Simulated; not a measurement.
# C18H20Cl2: results and run times by method

C18H20Cl2 (SMILES CCC(CC(C)c1ccc(Cl)cc1)c1ccc(Cl)cc1) has 40 atoms, and is taken here as neutral and with spin multiplicity 1. A run at the RPA@PBE/def2-SVP level (388 basis functions) finished in 6.0 s, on one NVIDIA H100 GPU and 2 threads of an AMD EPYC 7R13 (Zen 3), building on an earlier run.

Neighbour distances: C–Cl 1.74 Å, C–C 1.40 to 1.54 Å, C–H 1.09 to 1.11 Å. Single points, run with an electronic-structure code. Settings: no search from other starts. Each run used one NVIDIA H100 GPU and 2 threads of an AMD EPYC 7R13 (Zen 3).

| Method | Basis | Energy (hartree) | Correlation energy (hartree) | HOMO–LUMO gap (eV) | Wall time | Notes |
| --- | --- | --- | --- | --- | --- | --- |
| PBE-D4 | def2-SVP (388 functions) | −1616.34145 | – | 4.27 | 2.9 s | started from an earlier run |
| r²SCAN-D4 | def2-TZVP (752 functions) | −1618.19447 | – | 4.54 | 7.0 s | density fitting; started from an earlier run |
| HF | 6-31G (228 functions) | −1611.94177 | – | 12.07 | 2.0 s |  |
| B3LYP-D4 | 6-31G (228 functions) | −1618.25115 | – | 6.00 | 2.9 s |  |
| HSE06-D4 | def2-TZVP (752 functions) | −1617.49019 | – | 5.34 | 6.5 s | density fitting; started from an earlier run |
| PBE0-D4 | def2-SVP (388 functions) | −1616.50828 | – | 6.18 | 3.5 s | started from an earlier run |
| B2PLYP | def2-TZVP (752 functions) | −1617.73773 | – | – | 21 s | 28 frozen orbitals; density fitting; started from an earlier run; also forces |
| MP2 | def2-SVP (388 functions) | −1614.18107 | −2.69757 | – | 3.6 s | 28 frozen orbitals; started from an earlier run |
| RPA@PBE | def2-SVP (388 functions) | −1615.61298 | −4.26654 | – | 6.0 s | 28 frozen orbitals; started from an earlier run |

No ratio to PBE-D4/def2-SVP is drawn for the higher levels, because of different settings or a start from an earlier run.

The RPA@PBE/def2-SVP run was launched with `dft run in.yaml --threads 2 --pin off --events-out ev --progress --plain --max-ram 31744MiB --backend cuda --devices 0, --max-vram 18GiB`.

Each time is the wall time of a single run on a host shared with other jobs, which makes it rough. Other jobs may have used the GPU too. The times of the program are those of a development build of December 2026. Results belong to these settings; their convergence is not shown here.
